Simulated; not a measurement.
# What HF and r²SCAN cost for C4H3FN2Se

C4H3FN2Se (SMILES C=Nc1c[se]nc1F) has 11 atoms, and is taken here as neutral and with spin multiplicity 1. A run at the r²SCAN-D4/def2-SVP level (145 basis functions) finished in 2.2 s, on 4 threads of an Arm Neoverse V1. Every run below took under ten seconds.

Neighbour distances include: N–Se 1.77 Å, C–Se 1.84 Å, C–F 1.33 Å, C–N 1.26 to 1.37 Å. Single points, computed with an electronic-structure code. Each one ran with 4 threads of an Arm Neoverse V1.

| Method | Basis | Energy (hartree) | Wall time | Notes |
| --- | --- | --- | --- | --- |
| r²SCAN-D4 | def2-SVP (145 functions) | −2764.31341 | 2.2 s | no search from other starts |
| HF | STO-3G (56 functions) | −2730.34917 | 0.28 s |  |

No ratio is drawn from the two times, since the runs differ in settings.

The r²SCAN-D4/def2-SVP run was launched with `dft run input.yaml --threads 4 --pin off --max-ram 7830MiB --events-out events.jsonl --progress --plain --runs-dir runs`.

Each time is the wall time of a single run on a shared host, where other jobs can slow it. The program was a development build of December 2026, and later builds may differ in speed. Unless noted, its times include a search for a lower state from other starts. The results hold for the settings shown, and need not be converged.
